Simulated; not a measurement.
# Al4P3 at 3 levels of theory: results, times and hardware

Al4P3 has 7 atoms, and is taken here with a charge of +1 and with spin multiplicity 1. A run at the PBE0-D4/def2-TZVP level (259 basis functions) finished in 20 s, on 4 threads of an Intel Xeon at 2.5 GHz. Every run below took under a minute.

Neighbour distances: Al–P 2.20 to 2.44 Å, Al–Al 2.78 to 2.88 Å. Single points, computed with an electronic-structure code. Settings: def2-TZVP (259 functions); no search from other starts. Each run used 4 threads of an Intel Xeon at 2.5 GHz.

| Method | Energy (hartree) | HOMO–LUMO gap (eV) | Wall time | Notes |
| --- | --- | --- | --- | --- |
| PBE-D4 | −1992.69366 | 0.37 | 10 s | started from an earlier run |
| PBE0-D4 | −1992.84618 | 1.74 | 20 s |  |
| r²SCAN0-D4 | −1993.44875 | 1.85 | 27 s | started from an earlier run |

No ratio to PBE-D4 is drawn for PBE0-D4 or r²SCAN0-D4, because of different settings or a start from an earlier run.

The PBE0-D4 run was launched with `dft run in.yaml --threads 4 --pin off --events-out ev --progress --plain --max-ram 4787MiB`.

Times are wall-clock times, each measured once on a host shared with other jobs, which makes it rough. The times of the program are those of a development build of December 2026. Results belong to these settings; their convergence is not shown here.
